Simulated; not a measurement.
# How long does r²SCAN take for C2H4Al2?

C2H4Al2 (SMILES C#[C][AlH2-][AlH+]) has 8 atoms, and is taken here as neutral and with spin multiplicity 1. A run at the r²SCAN-D4/def2-SVP level (84 basis functions) finished in 2.5 s, on 2 threads of an Intel Xeon at 2.5 GHz (Skylake/Cascade Lake). Every run below took under ten seconds.

Neighbour distances include: Al–Al 2.54 Å, Al–C 1.96 Å, C–C 1.21 Å, Al–H 1.59 to 1.61 Å. Single points, run with an electronic-structure code. Each one ran with 2 threads of an Intel Xeon at 2.5 GHz (Skylake/Cascade Lake).
- r²SCAN-D4 (def2-SVP, 84 functions; no search from other starts): 2.5 s; energy −563.02775 hartree, HOMO–LUMO gap 2.50 eV
- HF (STO-3G, 32 functions): 0.41 s; energy −555.02309 hartree

No cost ratio is given, since the runs differ in settings.

The r²SCAN-D4/def2-SVP run was launched with `dft run input.yaml --threads 2 --pin off --max-ram 4350MiB --events-out events.jsonl --progress --plain --runs-dir runs`.

Times are wall-clock times, each measured once on a shared host, where other jobs can slow it. The times of the program are those of a development build of December 2026. Unless noted, its times include a search for a lower state from other starts. Results belong to these settings; their convergence is not shown here.
